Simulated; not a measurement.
# How long does r²SCAN take for CH3AlBr?

CH3AlBr has 6 atoms, and is taken here with a charge of −1 and with spin multiplicity 1. A run at the r²SCAN-D4/def2-SVPD level (109 basis functions) took 2.0 s, on 2 threads of an Arm Neoverse V1.

Neighbour distances: Al–C 1.91 Å, Al–H 1.69 Å, C–H 1.11 Å. No bond of normal length joins CH3Al and Br, which come within 2.83 Å. Single points, computed with an electronic-structure code. Each run used 2 threads of an Arm Neoverse V1.
- r²SCAN-D4 (def2-SVPD, 109 functions; no search from other starts): 2.0 s; energy −2855.96559 hartree
- HF (STO-3G, 35 functions): 0.19 s; energy −2822.45537 hartree

No ratio is drawn from the two times, since the runs differ in settings.

The r²SCAN-D4/def2-SVPD run was launched with `dft run input.yaml --threads 2 --pin off --max-ram 4350MiB --events-out events.jsonl --progress --plain --runs-dir runs`.

Times are wall-clock times, each measured once on a host shared with other jobs, which makes it rough. The times of the program are those of a development build of December 2026. Unless noted, its times include a search for a lower state from other starts. The results hold for the settings shown, and need not be converged.
